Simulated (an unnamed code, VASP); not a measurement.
# Si23O49: results and run times by method

The system is a supercell of composition Si23O49 with a charge of −2 per cell. A run at the HSE06 level (72 atoms, 1×1×1 shifted k mesh) took 18 s in the unnamed code, on one NVIDIA GB300 GPU and 8 threads of an Arm Neoverse V2.

Cell: 72 atoms, edges of 9.902, 9.902 and 10.886 Å, angles of 90°, 90° and 120°, 12.84 Å³ per atom. Single point with forces, populations and analysis of states, computed with the unnamed code. Settings: plane waves to 420 eV with PAW; a 1×1×1 shifted k mesh; no spin polarisation; symmetry off. HSE06 took 18 s on one NVIDIA GB300 GPU and 8 threads of an Arm Neoverse V2. Result: gap 5.31 eV, largest force 0.836 eV/Å.

The forces show that the atoms are well away from equilibrium.

The cell is the same as above. Single point with forces and stress, run with VASP 6.6.1. Settings: plane waves to 520 eV with PAW (O, Si); a 1×1×1 shifted k mesh; no spin polarisation; symmetry off. PBEsol result: largest force 0.249 eV/Å.

A busy host probably lengthened the run of PBEsol.

The HSE06 run was launched with `dft run in.yaml --threads 8 --pin off --max-ram 118750MiB --runs-dir r --events-out ev --progress --plain --backend cuda --devices 0,`.

Each time is the wall time of a single run on a shared host, where other jobs can slow it. Other jobs may have used the GPU too. The times of the unnamed code are those of a development build of December 2026. Gaps lie between the cell's highest filled and lowest empty level on the k mesh. The 1×1×1 mesh is coarse, and a denser one would cost more. The results hold for the settings shown, and need not be converged.
